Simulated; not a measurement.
# TiNH3OF2: results and run times by method

TiNH3OF2 has 8 atoms, and is taken here as neutral and with spin multiplicity 1. A run at the CCSD(T)/def2-TZVPP level (230 basis functions) took 38 s, on 8 threads of an AMD EPYC 9R45 (Zen 5).

Neighbour distances include: Ti–F 1.76 Å, Ti–O 1.79 Å, Ti–N 1.86 Å, O–H 0.96 Å. The geometry need not be a minimum. Single points, computed with an electronic-structure code. Each run used 8 threads of an AMD EPYC 9R45 (Zen 5).

| Method | Basis | Energy (hartree) | Correlation energy (hartree) | HOMO–LUMO gap (eV) | Wall time | Notes |
| --- | --- | --- | --- | --- | --- | --- |
| BLYP-D4 | def2-TZVPP (230 functions) | −1181.35606 | – | – | 0.55 s |  |
| PBE-D4 | def2-TZVPP (230 functions) | −1180.80490 | – | – | 0.50 s |  |
| B97M-V | def2-TZVPP (230 functions) | −1181.01928 | – | – | 1.6 s |  |
| r²SCAN-D4 | def2-TZVPP (230 functions) | −1181.17373 | – | – | 0.85 s |  |
| HF | STO-3G (41 functions) | −1165.54868 | – | – | 0.10 s |  |
| B3LYP-D4 | def2-TZVPP (230 functions) | −1181.36582 | – | – | 0.70 s |  |
| PBE0-D4 | def2-TZVPP (230 functions) | −1180.79816 | – | 6.33 | 0.80 s |  |
| ωB97M-V | def2-TZVPP (230 functions) | −1181.17634 | – | – | 1.9 s |  |
| B2PLYP | def2-TZVPP (230 functions) | −1180.98044 | – | – | 1.8 s | 9 frozen orbitals |
| MP2 | def2-QZVPP (411 functions) | −1180.26326 | −1.51251 | – | 3.8 s | 9 frozen orbitals |
| RPA@PBE | def2-TZVPP (230 functions) | −1180.72100 | −2.12534 | – | 1.5 s | 9 frozen orbitals |
| CCSD(T) | def2-TZVPP (230 functions) | −1180.17662 | −1.45658 | – | 38 s | 9 frozen orbitals |

On like hardware and at like settings, B2PLYP/def2-TZVPP took about 1.1 times as long as B97M-V/def2-TZVPP, RPA@PBE/def2-TZVPP about as long and CCSD(T)/def2-TZVPP about 24 times. No ratio to B97M-V/def2-TZVPP is drawn for B3LYP-D4/def2-TZVPP, PBE0-D4/def2-TZVPP or MP2/def2-QZVPP, because of different settings or a very short run.

The CCSD(T)/def2-TZVPP run was launched with `dft run in.yaml --threads 8 --pin off --events-out ev --progress --plain --max-ram 19148MiB`.

Each time is the wall time of a single run on a shared host, where other jobs can slow it. The program was a development build of December 2026, and later builds may differ in speed. Unless noted, its times include a search for a lower state from other starts. The results hold for the settings shown, and need not be converged.
